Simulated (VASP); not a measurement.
# What PBEsol and HSE06 cost for WBAsTeSe

The system is an interface cell of composition WBAsTeSe. A run at the HSE06 level (5 atoms, 6×6×1 k mesh) needed 31 min in VASP, with 1 MPI rank on an AMD EPYC (Zen 5).

Cell: 5 atoms, edges of 3.357, 3.357 and 21.680 Å, angles of 90°, 90° and 120°. Single points with forces and stress, run with VASP 6.6.1. Settings: plane waves to 420 eV with PAW (As, B, Se, Te, W_sv); no spin polarisation.
- PBEsol (12×12×1 mesh): 90 s with 1 MPI rank on an Intel Xeon Platinum 8559C (Emerald Rapids); gap 0.10 eV, largest force 0.109 eV/Å
- HSE06 (6×6×1 mesh): 31 min with 1 MPI rank on an AMD EPYC (Zen 5); gap 0.34 eV, largest force 0.345 eV/Å

No ratio is drawn from the two times, since the runs differ in hardware and settings. The time of HSE06 includes a first step with PBE, which took 36 s.

Each step of the HSE06 run was launched with `mpirun -np 1 vasp_std > vasp.out`.

Each time is the wall time of a single run on a host shared with other jobs, which makes it rough. Gaps lie between the cell's highest filled and lowest empty level on the k mesh. The results hold for the settings shown, and need not be converged.
